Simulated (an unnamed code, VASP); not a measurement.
The cost of calculations on Si48C48O

The system is a supercell of composition Si48C48O. A run at the HSE06 level (97 atoms, 1×1×1 shifted k mesh) needed 3.3 min in the unnamed code, on 8 threads of an Arm Neoverse V2.

Cell: 97 atoms, edges of 10.718, 10.718 and 10.129 Å, angles of 90°, 90° and 120°, 10.39 Å³ per atom. Single points with forces, run with the unnamed code. Settings: a 1×1×1 shifted k mesh; no spin polarisation. Hardware for each run: 8 threads of an Arm Neoverse V2.

Method  Basis                         Gap (eV)  Largest force (eV/Å)  Wall time
r²SCAN  PAW (an earlier set), 500 eV  3.24      0.568                 17 s
HSE06   PAW (an earlier set), 420 eV  3.84      0.562                 3.3 min

No ratio is drawn from the two times, since the runs differ in settings. The forces show that the atoms are well away from equilibrium.

Another structure of this composition: 97 atoms, edges of 9.234, 10.663 and 10.076 Å, angles of 90°, 10.23 Å³ per atom. Single point with forces and stress, run with VASP 6.6.1. Settings: plane waves to 520 eV with PAW (C, O, Si); a 1×1×1 shifted k mesh; no spin polarisation; symmetry off; PBEsol, with 1 MPI rank on an AMD EPYC 7R43 (Zen 3). Result: gap 2.11 eV, pressure 2.1 GPa, largest force 0.189 eV/Å.

A busy host probably lengthened the run of PBEsol.

The HSE06 run was launched with:
    dft run input.yaml --threads 8 --pin off --max-ram 19783MiB --backend cpu --events-out ev --progress --plain --runs-dir out

Times are wall-clock times, each measured once on a host shared with other jobs, which makes it rough. The unnamed code was a development build of December 2026, and later builds may differ in speed. Gaps lie between the cell's highest filled and lowest empty level on the k mesh. The results hold for the settings shown, and need not be converged.
